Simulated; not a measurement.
# What PBEsol and HSE06 cost for NaZn47O47

The system is a supercell of composition NaZn47O47 with a charge of −1 per cell. A run at the HSE06 level (95 atoms, 1×1×1 shifted k mesh) finished in 35 s, on one NVIDIA GB200 GPU and 8 threads of an Arm Neoverse V2. Every run below took under a minute.

Cell: 95 atoms, edges of 9.690, 11.189 and 10.429 Å, angles of 90°, 11.90 Å³ per atom. Single point with forces, populations and analysis of states, run with an electronic-structure code. Settings: plane waves to 420 eV with PAW; a 1×1×1 shifted k mesh; no spin polarisation; symmetry off. HSE06 took 35 s on one NVIDIA GB200 GPU and 8 threads of an Arm Neoverse V2. Result: gap 2.70 eV, largest force 0.125 eV/Å.

Starting cell: 95 atoms, edges of 9.690, 11.189 and 10.429 Å, angles of 90°, 11.90 Å³ per atom. Its atoms' positions may differ from those above. Relaxation of the atoms, computed with an electronic-structure code. Further output: populations. Settings: plane waves to 420 eV with PAW; a 1×1×1 shifted k mesh; no spin polarisation; symmetry off. PBEsol took 5.7 s on one NVIDIA GB200 GPU and 8 threads of an Arm Neoverse V2. Result: gap 1.58 eV.

The HSE06 run was launched with `dft run in.yaml --threads 8 --pin off --max-ram 118750MiB --runs-dir r --events-out ev --progress --plain --backend cuda --devices 0, --max-vram 170GiB`.

Times are wall-clock times, each measured once on a shared host, where other jobs can slow it. Other jobs may have used the GPU too. The times of the program are those of a development build of December 2026. Gaps lie between the cell's highest filled and lowest empty level on the k mesh. The results hold for the settings shown, and need not be converged.
